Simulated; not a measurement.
# What PBE and PBE0 cost for C10H18Ge

C10H18Ge has 29 atoms, and is taken here with a charge of +1 and with spin multiplicity 2. A run at the PBE0-D4/def2-SVP level (262 basis functions) took 8.5 s, on 4 threads of an AMD EPYC 9R45 (Zen 5). Every run below took under ten seconds.

Neighbour distances: Ge–C 1.96 to 2.01 Å, C–C 1.35 to 1.54 Å, C–H 1.10 to 1.11 Å. Single points, computed with an electronic-structure code. Settings: def2-SVP (262 functions); unrestricted; no search from other starts. Each one ran with 4 threads of an AMD EPYC 9R45 (Zen 5).

| Method | Energy (hartree) | Wall time | Notes |
| --- | --- | --- | --- |
| BLYP-D4 | −2467.86692 | 4.1 s | started from an earlier run |
| PBE-D4 | −2467.15227 | 4.4 s | started from an earlier run |
| PBE0-D4 | −2467.25989 | 8.5 s |  |

No ratio to PBE-D4 is drawn for PBE0-D4, since the runs differ in settings.

The PBE0-D4 run was launched with `dft run in.yaml --threads 4 --pin off --events-out ev --progress --plain --max-ram 6963MiB`.

Times are wall-clock times, each measured once on a host shared with other jobs, which makes it rough. The times of the program are those of a development build of December 2026. The results hold for the settings shown, and need not be converged.
